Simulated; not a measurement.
# Timings for AuAl32As32: PBEsol and HSE06

The system is a supercell of composition AuAl32As32 with a charge of +1 per cell. A run at the HSE06 level (65 atoms, 1×1×1 shifted k mesh) finished in 25 s, on one NVIDIA GB200 GPU and 8 threads of an Arm Neoverse V2. Every run below took under a minute.

Cell: 65 atoms, edges of 11.348 Å, angles of 90°, 22.48 Å³ per atom. Single point with forces, populations and analysis of states, run with an electronic-structure code. Settings: plane waves to 420 eV with PAW; a 1×1×1 shifted k mesh; no spin polarisation; symmetry off. HSE06 took 25 s on one NVIDIA GB200 GPU and 8 threads of an Arm Neoverse V2. Result: gap 1.88 eV, largest force 0.096 eV/Å.

Starting cell: 65 atoms, edges of 11.348 Å, angles of 90°, 22.48 Å³ per atom. Its atoms' positions may differ from those above. Relaxation of the atoms, computed with an electronic-structure code. Further output: populations. Settings: plane waves to 420 eV with PAW; a 1×1×1 shifted k mesh; no spin polarisation; symmetry off. PBEsol took 4.1 s on one NVIDIA GB200 GPU and 8 threads of an Arm Neoverse V2. Result: gap 1.14 eV.

The HSE06 run was launched with `dft run in.yaml --threads 8 --pin off --max-ram 118750MiB --runs-dir r --events-out ev --progress --plain --backend cuda --devices 0, --max-vram 170GiB`.

Each time is the wall time of a single run on a shared host, where other jobs can slow it. Other jobs may have used the GPU too. The times of the program are those of a development build of December 2026. Gaps lie between the cell's highest filled and lowest empty level on the k mesh. The results hold for the settings shown, and need not be converged.
